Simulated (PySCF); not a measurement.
# How long does PBE0 take for B3NH6?

B3NH6 (SMILES BN(B)B) has 10 atoms, and is taken here as neutral and with spin multiplicity 1. An NMR calculation at the PBE0/pcSseg-1 level (98 basis functions) finished in 3.8 s in PySCF, on 1 thread of an Arm Neoverse V1.

Neighbour distances: B–N 1.44 Å, B–H 1.21 Å. NMR calculations, run with PySCF 2.14.0 (with in-house routines). Settings: density fitting. Each one ran with 1 thread of an Arm Neoverse V1.

| Method | Basis | Mean H shielding (ppm) | HOMO–LUMO gap (eV) | Wall time | Notes |
| --- | --- | --- | --- | --- | --- |
| PBE0 | pcSseg-1 (98 functions) | 25.04 | 7.48 | 3.8 s | continuum solvent, chloroform |
| ωB97X-D | pcSseg-2 (228 functions) | 25.25 | 11.27 | 19 s |  |

No ratio is drawn from the two times, since the runs differ in settings.

Each time is the wall time of a single run on a host shared with other jobs, which makes it rough. The results hold for the settings shown, and need not be converged.
